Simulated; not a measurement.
# The cost of calculations on CBFTe

CBFTe (SMILES FB=C=[Te]) has 4 atoms, and is taken here as neutral and with spin multiplicity 3, which need not be its ground state. A run at the CCSD(T)/def2-TZVPP level (143 basis functions) finished in 77 s, on 1 thread of an Arm Neoverse V1. Every run below took under five minutes.

Neighbour distances: C–Te 1.94 Å, B–F 1.30 Å, B–C 1.38 Å. Single points, run with an electronic-structure code. Settings: unrestricted; core potential. Each one ran with 1 thread of an Arm Neoverse V1.
- PBE0 (def2-TZVPD, 173 functions; also forces): 14 s; energy −430.67787 hartree, dipole 0.28 D
- CCSD(T) (def2-TZVPP, 143 functions; 7 frozen orbitals): 77 s; energy −429.95619 hartree, correlation energy −0.93398 hartree

No cost ratio is given, since the runs differ in settings.

The CCSD(T)/def2-TZVPP run was launched with `dft run input.yaml --threads 1 --pin off --max-ram 2610MiB --events-out events.jsonl --progress --plain --runs-dir runs`.

Times are wall-clock times, each measured once on a shared host, where other jobs can slow it. The times of the program are those of a development build of December 2026. Unless noted, its times include a search for a lower state from other starts. Results belong to these settings; their convergence is not shown here.
